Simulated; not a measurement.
# CH4OS at 11 levels of theory: results, times and hardware

CH4OS (SMILES OCS) has 7 atoms, and is taken here as neutral and with spin multiplicity 1. A run at the CCSD(T)/def2-TZVPP level (160 basis functions) took 12 s, on 2 threads of an Intel Xeon Platinum 8488C (Sapphire Rapids). Every run below took under a minute.

Neighbour distances include: C–S 1.79 Å, C–O 1.41 Å, S–H 1.34 Å, O–H 0.96 Å. Single points, run with an electronic-structure code. Each run used 2 threads of an Intel Xeon Platinum 8488C (Sapphire Rapids).

| Method | Basis | Energy (hartree) | Correlation energy (hartree) | HOMO–LUMO gap (eV) | Dipole (D) | Wall time | Notes |
| --- | --- | --- | --- | --- | --- | --- | --- |
| LDA | def2-TZVPP (160 functions) | −511.68272 | – | 5.35 | – | 0.60 s |  |
| BLYP-D4 | def2-TZVPP (160 functions) | −513.94617 | – | 5.27 | – | 0.95 s |  |
| B97M-V | def2-TZVPP (160 functions) | −513.84817 | – | 5.97 | – | 3.3 s |  |
| r²SCAN-D4 | def2-TZVPP (160 functions) | −513.88526 | – | 6.07 | 2.45 | 1.9 s | also forces |
| CAM-B3LYP-D4 | def2-TZVPP (160 functions) | −513.94213 | – | 9.83 | – | 1.4 s |  |
| HSE06-D4 | def2-TZVPP (160 functions) | −513.69716 | – | 6.79 | – | 1.4 s |  |
| PBE0-D4 | def2-TZVPP (160 functions) | −513.71061 | – | 7.58 | – | 1.2 s |  |
| PBE-QIDH | def2-TZVPP (160 functions) | −513.60587 | – | – | – | 2.2 s | 7 frozen orbitals |
| MP2 | def2-QZVPP (304 functions) | −513.29588 | −0.64282 | – | – | 7.5 s | 7 frozen orbitals |
| RPA@PBE | def2-TZVPP (160 functions) | −513.57210 | −0.97143 | – | – | 1.9 s | 7 frozen orbitals |
| CCSD(T) | def2-TZVPP (160 functions) | −513.28762 | −0.65174 | – | – | 12 s | 7 frozen orbitals |

On like hardware and at like settings, PBE-QIDH/def2-TZVPP took about 0.66 times as long as B97M-V/def2-TZVPP, RPA@PBE/def2-TZVPP about 0.59 times and CCSD(T)/def2-TZVPP about 3.6 times. A ratio under one can come from fewer iterations or a quieter host. No ratio to B97M-V/def2-TZVPP is drawn for MP2/def2-QZVPP, since the runs differ in settings.

The CCSD(T)/def2-TZVPP run was launched with `dft run in.yaml --threads 2 --pin off --events-out ev --progress --plain --max-ram 4352MiB`.

Times are wall-clock times, each measured once on a host shared with other jobs, which makes it rough. The program was a development build of December 2026, and later builds may differ in speed. Unless noted, its times include a search for a lower state from other starts. The results hold for the settings shown, and need not be converged.
